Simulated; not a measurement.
# How long does CCSD(T) take for CHFISi?

CHFISi has 5 atoms, and is taken here with a charge of +1 and with spin multiplicity 1. A run at the CCSD(T)/def2-TZVPP level (168 basis functions) finished in 73 s, on 2 threads of an Arm Neoverse V2. Every run below took under five minutes.

Neighbour distances include: Si–I 2.52 Å, C–I 2.31 Å, Si–C 1.92 Å, C–F 1.31 Å. Single points, computed with an electronic-structure code. Settings: def2-TZVPP (168 functions); core potential. Hardware for each run: 2 threads of an Arm Neoverse V2.

| Method | Energy (hartree) | Correlation energy (hartree) | HOMO–LUMO gap (eV) | Wall time | Notes |
| --- | --- | --- | --- | --- | --- |
| PBE-D4 | −725.18980 | – | – | 1.9 s |  |
| r²SCAN-D4 | −725.50176 | – | – | 4.4 s |  |
| B3LYP-D4 | −725.59767 | – | – | 2.9 s |  |
| PBE0-D4 | −725.23119 | – | 4.47 | 2.8 s |  |
| ωB97M-V | −725.40528 | – | – | 9.0 s |  |
| CCSD(T) | −724.22322 | −1.00740 | – | 73 s | 11 frozen orbitals |

On like hardware and at like settings, r²SCAN-D4 took about 2.3 times as long as PBE-D4, ωB97M-V about 4.6 times and CCSD(T) about 37 times.

The CCSD(T) run was launched with `dft run in.yaml --threads 2 --pin off --events-out ev --progress --plain --max-ram 4352MiB`.

Each time is the wall time of a single run on a host shared with other jobs, which makes it rough. The program was a development build of December 2026, and later builds may differ in speed. Unless noted, its times include a search for a lower state from other starts. The results hold for the settings shown, and need not be converged.
